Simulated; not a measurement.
# How long does r²SCAN take for C4H5BFN?

C4H5BFN (SMILES Bc1c[nH]c(F)c1) has 12 atoms, and is taken here as neutral and with spin multiplicity 1. A run at the r²SCAN-D4/def2-SVP level (123 basis functions) needed 9.7 s, on 2 threads of an Intel Xeon at 2.5 GHz (Skylake/Cascade Lake).

Neighbour distances include: C–F 1.34 Å, C–N 1.35 to 1.36 Å, C–C 1.35 to 1.43 Å, B–C 1.53 Å. Single points, computed with an electronic-structure code. Each one ran with 2 threads of an Intel Xeon at 2.5 GHz (Skylake/Cascade Lake).
- r²SCAN-D4 (def2-SVP, 123 functions; no search from other starts): 9.7 s; energy −334.41619 hartree, HOMO–LUMO gap 3.73 eV
- HF (STO-3G, 40 functions): 1.8 s; energy −328.64335 hartree

No cost ratio is given, since the runs differ in settings.

The r²SCAN-D4/def2-SVP run was launched with `dft run input.yaml --threads 2 --pin off --max-ram 5220MiB --events-out events.jsonl --progress --plain --runs-dir runs`.

Each time is the wall time of a single run on a shared host, where other jobs can slow it. The program was a development build of December 2026, and later builds may differ in speed. Unless noted, its times include a search for a lower state from other starts. Results belong to these settings; their convergence is not shown here.
